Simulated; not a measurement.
# What PBE and B2PLYP cost for Na4H4

Na4H4 has 8 atoms, and is taken here as neutral and with spin multiplicity 3, which need not be its ground state. A run at the B2PLYP/6-31++G** level (112 basis functions) took 67 s, on 4 threads of an Arm Neoverse V1. Every run below took under five minutes.

Neighbour distances: Na–Na 3.08 Å, Na–H 2.22 to 2.23 Å. Single points, run with an electronic-structure code. Settings: unrestricted. Hardware for each run: 4 threads of an Arm Neoverse V1.
- PBE-D4 (def2-TZVP, 152 functions; no search from other starts; started from an earlier run): 6.0 s; energy −650.95392 hartree
- r²SCAN-D4 (def2-TZVP, 152 functions; no search from other starts; started from an earlier run): 20 s; energy −651.29709 hartree
- PBE0-D4 (def2-TZVP, 152 functions; no search from other starts): 15 s; energy −651.00014 hartree
- B2PLYP (6-31++G**, 112 functions; 4 frozen orbitals): 67 s; energy −650.86826 hartree

No ratio to PBE-D4/def2-TZVP is drawn for r²SCAN-D4/def2-TZVP, PBE0-D4/def2-TZVP or B2PLYP/6-31++G**, because of different settings or a start from an earlier run.

The B2PLYP/6-31++G** run was launched with `dft run in.yaml --threads 4 --pin off --events-out ev --progress --plain --max-ram 3916MiB`.

Each time is the wall time of a single run on a shared host, where other jobs can slow it. The times of the program are those of a development build of December 2026. Unless noted, its times include a search for a lower state from other starts. The results hold for the settings shown, and need not be converged.
